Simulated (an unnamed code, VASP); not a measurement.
# Timings for MgPt2O3: PBEsol and r²SCAN

The system is a crystal of composition MgPt2O3. A relaxation of cell and atoms at the r²SCAN+rVV10 level (6 atoms, 12×12×4 k mesh) needed 69 min in VASP, with 1 MPI rank on an Intel Xeon.

Starting cell: 6 atoms, space group P-3m1, edges of 3.029, 3.029 and 8.257 Å, angles of 90°, 90° and 120°, 10.94 Å³ per atom. Relaxation of cell and atoms, run with VASP 6.6.1. Settings: plane waves to 660 eV with PAW (Mg, O, Pt); a 12×12×4 k mesh; no spin polarisation. r²SCAN+rVV10 took 69 min with 1 MPI rank on an Intel Xeon. Result: relaxed volume 11.00 Å³/atom, no gap.

The time of r²SCAN+rVV10 includes a first relaxation with PBE, which took 12 min.

Starting cell: 12 atoms, space group P1, edges of 3.049, 6.098 and 8.275 Å, angles of 90.3°, 90.3° and 119.9°, 11.12 Å³ per atom. Relaxation of cell and atoms, computed with the unnamed code. Further output: fields on a grid. Settings: plane waves to 420 eV with PAW; a 6×6×2 k mesh; no spin polarisation; PBEsol. Result: relaxed volume 12.41 Å³/atom, gap 0.22 eV.

Each step of the r²SCAN+rVV10 run was launched with `mpirun -np 1 vasp_std > vasp.out`.

Times are wall-clock times, each measured once on a shared host, where other jobs can slow it. The unnamed code was a development build of December 2026. Gaps are read on the k mesh, which can miss the band edges. The results hold for the settings shown, and need not be converged.
